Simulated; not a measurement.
# Timings for CH8AlNO3: r²SCAN, CCSD(T) and more

CH8AlNO3 (SMILES C[O][Al-]([NH3+])([OH])[OH]) has 14 atoms, and is taken here as neutral and with spin multiplicity 1. A run at the CCSD(T)/def2-SVP level (128 basis functions) took 29 s, on 2 threads of an Arm Neoverse V1. Every run below took under a minute.

Neighbour distances include: Al–O 1.73 Å, Al–N 2.01 Å, C–O 1.38 Å, O–H 0.96 Å. Single points, run with an electronic-structure code. Each one ran with 2 threads of an Arm Neoverse V1.

| Method | Basis | Energy (hartree) | Correlation energy (hartree) | Wall time | Notes |
| --- | --- | --- | --- | --- | --- |
| MP2 | def2-TZVPP (309 functions) | −565.05661 | −1.21022 | 10 s | 10 frozen orbitals |
| CCSD(T) | def2-SVP (128 functions) | −564.37865 | −1.01874 | 29 s | 10 frozen orbitals |

No cost ratio is given, since the runs differ in settings.

Another geometry was used too. Neighbour distances include: Al–O 1.67 Å, Al–N 2.07 Å, C–O 1.38 Å, O–H 0.94 Å. Single point, computed with an electronic-structure code. Settings: def2-SVP (128 functions); no search from other starts. r²SCAN-D4 took 2.7 s on 2 threads of an Arm Neoverse V1. Result: energy −565.43996 hartree, HOMO–LUMO gap 6.13 eV.

The CCSD(T)/def2-SVP run was launched with `dft run input.yaml --threads 2 --pin off --max-ram 6090MiB --events-out events.jsonl --progress --plain --runs-dir runs`.

Times are wall-clock times, each measured once on a shared host, where other jobs can slow it. The times of the program are those of a development build of December 2026. Unless noted, its times include a search for a lower state from other starts. Results belong to these settings; their convergence is not shown here.
